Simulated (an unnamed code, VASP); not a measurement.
# How long does HSE06 take for AgSi15?

The system is a supercell of composition AgSi15. A run at the HSE06 level (16 atoms, 2×2×2 k mesh) finished in 7.9 min in VASP, with 4 MPI ranks on an Intel Xeon 6975P-C (Granite Rapids).

Cell: 16 atoms, edges of 7.694 Å, angles of 60°, 20.13 Å³ per atom. Single point with forces, stress and populations, run with VASP 6.6.1. Settings: plane waves to 400 eV with PAW (Ag, Si); a 2×2×2 k mesh; spin-polarised. HSE06 (PRECFOCK = Fast) took 7.9 min with 4 MPI ranks on an Intel Xeon 6975P-C (Granite Rapids). Result: no gap, pressure 1.2 GPa, largest force 0.025 eV/Å, net moment 0.25 μB.

The time of HSE06 includes a first step with PBE, which took 36 s.

Another structure of this composition, at the start: 16 atoms, edges of 7.736 Å, angles of 60°, 20.46 Å³ per atom. Relaxation of the atoms, run with the unnamed code. Further output: populations and fields on a grid. Settings: plane waves to 420 eV with PAW; a 2×2×2 k mesh; spin-polarised; PBE. Result: no gap, net moment 0.25 μB.

Each step of the HSE06 run was launched with `mpirun -np 4 vasp_std > vasp.out`.

Each time is the wall time of a single run on a host shared with other jobs, which makes it rough. The unnamed code was a development build of December 2026. The 2×2×2 mesh is coarse, and a denser one would cost more. Results belong to these settings; their convergence is not shown here.
